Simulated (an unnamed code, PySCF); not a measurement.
# The cost of calculations on CH2ClFO2

CH2ClFO2 (SMILES OC(O)(F)Cl) has 7 atoms, and is taken here as neutral and with spin multiplicity 1. A run at the CCSD(T)/def2-TZVPP level (194 basis functions) took 1.9 min in the unnamed code, on 2 threads of an Arm Neoverse V1.

Neighbour distances: C–Cl 1.79 Å, C–F 1.34 Å, C–O 1.36 Å, O–H 0.96 to 0.97 Å. Single points, computed with the unnamed code. Hardware for each run: 2 threads of an Arm Neoverse V1.

| Method | Basis | Energy (hartree) | Correlation energy (hartree) | HOMO–LUMO gap (eV) | Dipole (D) | Wall time | Notes |
| --- | --- | --- | --- | --- | --- | --- | --- |
| LDA | def2-TZVPP (194 functions) | −746.42680 | – | 6.63 | – | 1.4 s |  |
| BLYP-D4 | def2-TZVPP (194 functions) | −749.91272 | – | 6.61 | – | 2.5 s |  |
| B97M-V | def2-TZVPP (194 functions) | −749.74794 | – | 7.62 | – | 9.0 s |  |
| r²SCAN-D4 | def2-TZVPP (194 functions) | −749.78971 | – | 7.39 | 2.56 | 6.0 s | also forces |
| HSE06-D4 | def2-TZVPP (194 functions) | −749.48824 | – | 8.64 | – | 3.7 s |  |
| PBE0-D4 | def2-TZVPP (194 functions) | −749.50848 | – | 9.44 | – | 3.4 s |  |
| r²SCAN0-D4 | def2-TZVPP (194 functions) | −749.74375 | – | 9.91 | – | 5.5 s |  |
| B2PLYP | def2-TZVPP (194 functions) | −749.63909 | – | – | – | 6.0 s | 9 frozen orbitals |
| MP2 | def2-QZVPP (358 functions) | −749.03725 | −1.17095 | – | – | 20 s | 9 frozen orbitals |
| RPA@PBE | def2-TZVPP (194 functions) | −749.42206 | −1.64319 | – | – | 5.5 s | 9 frozen orbitals |
| CCSD(T) | def2-TZVPP (194 functions) | −748.97854 | −1.13771 | – | – | 1.9 min | 9 frozen orbitals |

With matching settings and hardware, B2PLYP/def2-TZVPP took about 4.5 times as long as LDA/def2-TZVPP, RPA@PBE/def2-TZVPP about 4.1 times and CCSD(T)/def2-TZVPP about 83 times. No ratio to LDA/def2-TZVPP is drawn for r²SCAN-D4/def2-TZVPP or MP2/def2-QZVPP, since the runs differ in settings.

Neighbour distances: C–Cl 1.79 Å, C–F 1.34 Å, C–O 1.36 Å, O–H 0.96 to 0.97 Å. Single points with forces, run with PySCF 2.14.0. Each run used 1 thread of an Intel Xeon at 2.7 GHz.

| Method | Basis | Energy (hartree) | Correlation energy (hartree) | HOMO–LUMO gap (eV) | Dipole (D) | Notes |
| --- | --- | --- | --- | --- | --- | --- |
| PBE | def2-SVP (84 functions) | −748.95832 | – | 7.08 | 2.58 |  |
| TPSS | def2-TZVP (173 functions) | −749.98837 | – | 6.98 | 2.54 |  |
| HF | def2-SVP (84 functions) | −747.32491 | – | 17.16 | 2.77 |  |
| PBE0 | def2-SVP (84 functions) | −748.99621 | – | 9.92 | 2.66 |  |
| MP2 | 6-311G** (110 functions) | −748.66637 | −0.88241 | – | – | 9 frozen orbitals |

The CCSD(T)/def2-TZVPP run was launched with `dft run in.yaml --threads 2 --pin off --events-out ev --progress --plain --max-ram 4352MiB`.

Times are wall-clock times, each measured once on a shared host, where other jobs can slow it. The times of the unnamed code are those of a development build of December 2026. Unless noted, its times include a search for a lower state from other starts. Results belong to these settings; their convergence is not shown here.
